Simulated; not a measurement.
How long does CCSD(T) take for CH4LiNSi?

CH4LiNSi has 8 atoms, and is taken here as neutral and with spin multiplicity 1. A run at the CCSD(T)/def2-TZVPP level (179 basis functions) finished in 35 s, on 2 threads of an Arm Neoverse V1. Every run below took under a minute.

Neighbour distances include: Si–C 1.87 Å, Li–Si 2.43 Å, C–N 1.29 Å, Li–N 1.79 Å. Single points, run with an electronic-structure code. Settings: def2-TZVPP (179 functions). Each one ran with 2 threads of an Arm Neoverse V1.

Method     Energy (hartree)  Correlation energy (hartree)  HOMO–LUMO gap (eV)  Wall time  Notes
PBE-D4     −391.98144        –                             –                   2.0 s
r²SCAN-D4  −392.18128        –                             –                   3.9 s
B3LYP-D4   −392.31182        –                             –                   2.8 s
PBE0-D4    −392.01495        –                             3.63                2.7 s
ωB97M-V    −392.19674        –                             –                   9.5 s
CCSD(T)    −391.60809        −0.59366                      –                   35 s       7 frozen orbitals

With matching settings and hardware, r²SCAN-D4 took about 2.0 times as long as PBE-D4, ωB97M-V about 4.8 times and CCSD(T) about 18 times.

The CCSD(T) run was launched with:
    dft run in.yaml --threads 2 --pin off --events-out ev --progress --plain --max-ram 4352MiB

Times are wall-clock times, each measured once on a host shared with other jobs, which makes it rough. The times of the program are those of a development build of December 2026. Unless noted, its times include a search for a lower state from other starts. Results belong to these settings; their convergence is not shown here.
